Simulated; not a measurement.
How long does CCSD(T) take for CH3ISn?

CH3ISn has 6 atoms, and is taken here as neutral and with spin multiplicity 1. A run at the CCSD(T)/def2-TZVP level (149 basis functions) took 37 s, on 1 thread of an Intel Xeon 6975P-C (Granite Rapids). Every run below took under a minute.

Neighbour distances include: Sn–I 2.87 Å, C–I 2.20 Å, Sn–C 2.27 Å, Sn–H 1.80 Å. Single points, run with an electronic-structure code. Each one ran with 1 thread of an Intel Xeon 6975P-C (Granite Rapids).

Method     Basis                    Energy (hartree)  Wall time  Notes
r²SCAN-D4  def2-SVP (81 functions)  −552.01527        1.1 s      no search from other starts; core potential
HF         STO-3G (62 functions)    −12853.09169      0.80 s

No ratio is drawn from the two times, since the runs differ in settings.

Another geometry was used too. Neighbour distances include: Sn–I 3.07 Å, C–I 2.19 Å, Sn–C 2.24 Å, Sn–H 1.78 Å. Single point, computed with an electronic-structure code. Settings: def2-TZVP (149 functions); core potential. CCSD(T) (9 frozen orbitals) took 37 s on 1 thread of an Intel Xeon 6975P-C (Granite Rapids). Result: energy −550.60112 hartree, correlation energy −0.98910 hartree.

The CCSD(T)/def2-TZVP run was launched with:
    dft run input.yaml --threads 1 --pin off --max-ram 2610MiB --events-out events.jsonl --progress --plain --runs-dir runs

Times are wall-clock times, each measured once on a shared host, where other jobs can slow it. The program was a development build of December 2026, and later builds may differ in speed. Unless noted, its times include a search for a lower state from other starts. Results belong to these settings; their convergence is not shown here.
